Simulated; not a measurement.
CH3NOSn: results and run times by method

CH3NOSn has 7 atoms, and is taken here as neutral and with spin multiplicity 1. A run at the CCSD(T)/def2-TZVPP level (185 basis functions) took 91 s, on 2 threads of an Arm Neoverse V2. Every run below took under five minutes.

Neighbour distances: C–O 1.17 Å, C–N 1.20 Å, Sn–H 1.77 Å, N–H 1.00 Å. No bond of normal length joins CHNO and SnH2, which come within 2.59 Å. Single points, run with an electronic-structure code. Settings: core potential. Each one ran with 2 threads of an Arm Neoverse V2.

Method     Basis                       Energy (hartree)  Correlation energy (hartree)  HOMO–LUMO gap (eV)  Dipole (D)  Wall time  Notes
LDA        def2-TZVPP (185 functions)  −382.54236        –                             2.32                –           1.0 s
revPBE-D4  def2-TZVPP (185 functions)  −384.24221        –                             2.53                –           1.7 s
B97M-V     def2-TZVPP (185 functions)  −384.19625        –                             2.73                –           8.0 s
r²SCAN-D4  def2-TZVPP (185 functions)  −384.21583        –                             2.91                4.11        4.1 s      also forces
HSE06-D4   def2-TZVPP (185 functions)  −384.02931        –                             3.44                –           2.6 s
PBE0-D4    def2-TZVPP (185 functions)  −384.03932        –                             4.20                –           2.5 s
ωB97X-V    def2-TZVPP (185 functions)  −384.14236        –                             8.30                –           7.0 s
PBE-QIDH   def2-TZVPP (185 functions)  −383.80575        –                             –                   –           4.9 s      7 frozen orbitals
MP2        def2-QZVPP (343 functions)  −383.47844        −1.15166                      –                   –           14 s       7 frozen orbitals
RPA@PBE    def2-TZVPP (185 functions)  −383.61628        −1.35554                      –                   –           5.5 s      7 frozen orbitals
CCSD(T)    def2-TZVPP (185 functions)  −383.25733        −0.93962                      –                   –           91 s       7 frozen orbitals

On like hardware and at like settings, PBE-QIDH/def2-TZVPP took about 4.9 times as long as LDA/def2-TZVPP, RPA@PBE/def2-TZVPP about 5.5 times and CCSD(T)/def2-TZVPP about 91 times. No ratio to LDA/def2-TZVPP is drawn for r²SCAN-D4/def2-TZVPP or MP2/def2-QZVPP, since the runs differ in settings.

The CCSD(T)/def2-TZVPP run was launched with:
    dft run in.yaml --threads 2 --pin off --events-out ev --progress --plain --max-ram 4352MiB

Times are wall-clock times, each measured once on a host shared with other jobs, which makes it rough. The program was a development build of December 2026, and later builds may differ in speed. Unless noted, its times include a search for a lower state from other starts. The results hold for the settings shown, and need not be converged.
